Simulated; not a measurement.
# CH4OSeSi at 2 levels of theory: results, times and hardware

CH4OSeSi has 8 atoms, and is taken here with a charge of +1 and with spin multiplicity 2. A run at the r²SCAN50/def2-TZVP level (171 basis functions) needed 30 s, on 4 threads of an Arm Neoverse V1. Every run below took under a minute.

Neighbour distances include: Si–Se 2.27 Å, C–Se 1.76 Å, Si–O 1.60 Å, Si–C 1.76 Å. No bond of normal length joins CH2OSeSi, H and H, which come within 1.23 Å. The geometry need not be a minimum. Single point, computed with an electronic-structure code. Settings: def2-TZVP (171 functions); restricted open-shell. r²SCAN50 took 30 s on 4 threads of an Arm Neoverse V1. Result: energy −2806.23139 hartree.

Another geometry was used too. Neighbour distances include: Si–Se 2.36 Å, C–Se 2.21 Å, Si–O 1.52 Å, Si–C 1.87 Å. The geometry need not be a minimum. Single point, run with an electronic-structure code. Settings: x2c-TZVPPall (208 functions); unrestricted. LDA took 2.6 s on 4 threads of an Arm Neoverse V1. Result: energy −2829.87687 hartree.

The r²SCAN50/def2-TZVP run was launched with `dft run in.yaml --threads 4 --pin off --events-out ev --progress --plain --max-ram 10444MiB`.

Each time is the wall time of a single run on a host shared with other jobs, which makes it rough. The program was a development build of December 2026, and later builds may differ in speed. Unless noted, its times include a search for a lower state from other starts. Results belong to these settings; their convergence is not shown here.
